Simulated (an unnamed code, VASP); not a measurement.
# Timings for RuCoAl2: r²SCAN

The system is a crystal of composition RuCoAl2. A relaxation of cell and atoms at the r²SCAN level (4 atoms, 14×14×14 k mesh) finished in 59 s in the unnamed code, on 1 thread of an Arm Neoverse V2.

Starting cell: 4 atoms, space group Fm-3m, edges of 4.151 Å, angles of 60°, 12.64 Å³ per atom. Relaxation of cell and atoms, run with the unnamed code. Settings: plane waves to 500 eV with PAW; a 14×14×14 k mesh; no spin polarisation. r²SCAN took 59 s on 1 thread of an Arm Neoverse V2. Result: relaxed volume 12.33 Å³/atom, no gap.

The cell is the same as at the start above. Single point, run with VASP 6.6.1. Settings: plane waves to 600 eV with PAW (Al, Co, Ru_pv); a 6×6×6 k mesh; no spin polarisation; PBE. Result: no gap, pressure 0.0 GPa.

The r²SCAN run was launched with `dft run input.yaml --threads 1 --pin off --max-ram 2560MiB --backend cpu --events-out ev --progress --plain --runs-dir out`.

Each time is the wall time of a single run on a host shared with other jobs, which makes it rough. The unnamed code was a development build of December 2026, and later builds may differ in speed. Results belong to these settings; their convergence is not shown here.
